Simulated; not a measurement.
# How long does CCSD(T) take for C5H3BrN2O?

C5H3BrN2O (SMILES O=Cc1nccc(Br)n1) has 12 atoms, and is taken here as neutral and with spin multiplicity 1. A run at the CCSD(T)/def2-SVP level (159 basis functions) needed 3.5 min, on 2 threads of an Intel Xeon at 2.5 GHz (Skylake/Cascade Lake). Every run below took under five minutes.

Neighbour distances include: C–Br 1.91 Å, C–O 1.20 Å, C–N 1.31 to 1.34 Å, C–C 1.39 to 1.51 Å. Single points, run with an electronic-structure code. Each run used 2 threads of an Intel Xeon at 2.5 GHz (Skylake/Cascade Lake).

| Method | Basis | Energy (hartree) | Correlation energy (hartree) | Wall time | Notes |
| --- | --- | --- | --- | --- | --- |
| MP2 | def2-TZVPP (338 functions) | −2949.04089 | −1.65945 | 69 s | 17 frozen orbitals |
| CCSD(T) | def2-SVP (159 functions) | −2948.07669 | −1.44103 | 3.5 min | 17 frozen orbitals |

No cost ratio is given, since the runs differ in settings.

Another geometry was used too. Neighbour distances include: C–Br 1.90 Å, C–O 1.20 Å, C–N 1.31 to 1.33 Å, C–C 1.39 to 1.49 Å. Single point, computed with an electronic-structure code. Settings: def2-SVP (159 functions); no search from other starts. r²SCAN-D4 took 7.5 s on 2 threads of an Intel Xeon at 2.5 GHz (Skylake/Cascade Lake). Result: energy −2950.39568 hartree, HOMO–LUMO gap 2.97 eV.

The CCSD(T)/def2-SVP run was launched with `dft run input.yaml --threads 2 --pin off --max-ram 5220MiB --events-out events.jsonl --progress --plain --runs-dir runs`.

Each time is the wall time of a single run on a host shared with other jobs, which makes it rough. The program was a development build of December 2026, and later builds may differ in speed. Unless noted, its times include a search for a lower state from other starts. The results hold for the settings shown, and need not be converged.
